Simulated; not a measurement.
# The cost of calculations on CHGeMgS

CHGeMgS has 5 atoms, and is taken here with a charge of −1 and with spin multiplicity 1. A run at the r²SCAN-D4/def2-SVPD level (114 basis functions) took 3.9 s, on 2 threads of an Intel Xeon at 2.5 GHz (Skylake/Cascade Lake). Every run below took under ten seconds.

Neighbour distances include: Ge–S 2.28 Å, Ge–C 1.81 Å, Mg–S 2.46 Å, C–S 2.25 Å. Single points, run with an electronic-structure code. Each run used 2 threads of an Intel Xeon at 2.5 GHz (Skylake/Cascade Lake).

| Method | Basis | Energy (hartree) | Wall time | Notes |
| --- | --- | --- | --- | --- |
| r²SCAN-D4 | def2-SVPD (114 functions) | −2713.41910 | 3.9 s | no search from other starts |
| HF | STO-3G (42 functions) | −2679.75859 | 0.59 s |  |

No ratio is drawn from the two times, since the runs differ in settings.

The r²SCAN-D4/def2-SVPD run was launched with `dft run input.yaml --threads 2 --pin off --max-ram 4350MiB --events-out events.jsonl --progress --plain --runs-dir runs`.

Times are wall-clock times, each measured once on a shared host, where other jobs can slow it. The times of the program are those of a development build of December 2026. Unless noted, its times include a search for a lower state from other starts. The results hold for the settings shown, and need not be converged.
